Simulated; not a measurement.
# ScTlTe2: results and run times by method

The system is a crystal of composition ScTlTe2. A run at the r²SCAN level (8 atoms, 6×4×4 k mesh) took 73 s, on 2 threads of an Arm Neoverse N1.

Cell: 8 atoms, space group Pmmn, edges of 4.192, 6.266 and 9.703 Å, angles of 90°, 31.86 Å³ per atom. Single points with forces, stress and bands on a path, run with an electronic-structure code. Settings: a 6×4×4 k mesh; no spin polarisation. Each run used 2 threads of an Arm Neoverse N1.
- PBE (plane waves to 420 eV with PAW): 36 s; gap 0.14 eV, pressure 0.4 GPa, largest force 0.049 eV/Å
- r²SCAN (plane waves to 500 eV with PAW): 73 s; gap 0.35 eV, pressure 0.0 GPa, largest force 0.002 eV/Å

No cost ratio is given, since the runs differ in settings.

Starting cell: 8 atoms, space group Pmmn, edges of 4.122, 6.153 and 9.441 Å, angles of 90°, 29.93 Å³ per atom. Relaxation of cell and atoms, computed with an electronic-structure code. Settings: plane waves to 500 eV with PAW; a 6×4×4 k mesh; no spin polarisation. r²SCAN+rVV10 took 6.6 min on 4 threads of an Intel Xeon at 2.5 GHz (Skylake/Cascade Lake). Result: relaxed volume 31.05 Å³/atom, gap 0.22 eV.

The r²SCAN run was launched with `dft run input.yaml --threads 2 --pin off --max-ram 3686MiB --backend cpu --events-out ev --progress --plain --runs-dir out`.

Each time is the wall time of a single run on a shared host, where other jobs can slow it. The times of the program are those of a development build of December 2026. Gaps are read on the k mesh, which can miss the band edges. The results hold for the settings shown, and need not be converged.
